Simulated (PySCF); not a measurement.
# How long does TPSSh take for NdH2SO2?

NdH2SO2 has 6 atoms, and is taken here with a charge of −1 and with spin multiplicity 1. A run at the TPSSh level (89 basis functions) needed 4.7 s in PySCF, on 2 threads of an Arm Neoverse V2, building on an earlier run. Every run below took under ten seconds.

Neighbour distances: Nd–S 2.50 Å, Nd–O 2.20 Å, Nd–H 2.80 Å, O–H 0.98 Å. Single points with forces, run with PySCF 2.14.0. Settings: Nd lcecp-1-SVP with ECP49, S def2-SVP, O def2-SVP, H def2-SVP (89 functions); density fitting; 3 f electrons in the core, outside the multiplicity; started from an earlier run. Each one ran with 2 threads of an Arm Neoverse V2.
- BLYP: 3.6 s; energy −583.67291 hartree, HOMO–LUMO gap 1.32 eV
- r²SCAN: 4.9 s; energy −583.64534 hartree, HOMO–LUMO gap 2.06 eV
- TPSSh: 4.7 s; energy −583.74066 hartree, HOMO–LUMO gap 2.35 eV
- ωB97X: 4.4 s; energy −583.67984 hartree, HOMO–LUMO gap 6.68 eV

No ratio to BLYP is drawn for r²SCAN, TPSSh or ωB97X, because of a start from an earlier run. The highest filled level lies above zero in at least one run, where the extra charge is then held only by the finite basis.

The TPSSh run was launched with `OMP_NUM_THREADS=2 python run.py`.

Times are wall-clock times, each measured once on a host shared with other jobs, which makes it rough. Results belong to these settings; their convergence is not shown here.
